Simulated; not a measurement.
# C4H9F: results and run times by method

C4H9F has 14 atoms, and is taken here with a charge of −1 and with spin multiplicity 2. A run at the B3LYP-D4/def2-TZVPP level (281 basis functions) needed 7.0 s, on 4 threads of an AMD EPYC 7B13 (Zen 3). Every run below took under ten seconds.

Neighbour distances: C–F 1.42 Å, C–C 1.53 Å, C–H 1.11 Å. Single point, run with an electronic-structure code. Settings: def2-SVPD (175 functions); unrestricted; no search from other starts. PBE0 took 2.4 s on 2 threads of an AMD EPYC 9R45 (Zen 5). Result: energy −257.17090 hartree.

Another geometry was used too. Neighbour distances: C–F 1.41 Å, C–C 1.51 Å, C–H 1.09 Å. Single point with forces, computed with an electronic-structure code. Settings: def2-TZVPP (281 functions); unrestricted. B3LYP-D4 took 7.0 s on 4 threads of an AMD EPYC 7B13 (Zen 3). Result: energy −257.74877 hartree.

The B3LYP-D4/def2-TZVPP run was launched with `dft run in.yaml --threads 4 --pin off --events-out ev --progress --plain --max-ram 10444MiB`.

Each time is the wall time of a single run on a shared host, where other jobs can slow it. The times of the program are those of a development build of December 2026. Unless noted, its times include a search for a lower state from other starts. The results hold for the settings shown, and need not be converged.
